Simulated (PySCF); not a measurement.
# Timings for C4H9P2: HCTH407 and PBE0

C4H9P2 (SMILES C=CC1C[PH+]1P) has 15 atoms, and is taken here with a charge of +1 and with spin multiplicity 1. A TDDFT calculation at the PBE0/def2-SVPD level (200 basis functions) took 40 s in PySCF, on 1 thread of an Arm Neoverse V1. Every run below took under a minute.

Neighbour distances include: P–P 2.16 Å, C–P 1.81 to 1.85 Å, C–C 1.33 to 1.52 Å, P–H 1.39 to 1.40 Å. TDDFT calculations with polarisability, run with PySCF 2.14.0 (with in-house routines). Settings: density fitting. Each one ran with 1 thread of an Arm Neoverse V1.
- HCTH407 (6-31++G**, 170 functions; 6 singlets and 5 triplets): 50 s; lowest singlet excitation 3.88 eV, HOMO–LUMO gap 3.62 eV
- PBE0 (def2-SVPD, 200 functions; 6 singlets and 2 triplets; also fields on a grid): 40 s; lowest singlet excitation 4.66 eV, HOMO–LUMO gap 5.60 eV

No ratio is drawn from the two times, since the runs differ in settings.

Times are wall-clock times, each measured once on a host shared with other jobs, which makes it rough. The results hold for the settings shown, and need not be converged.
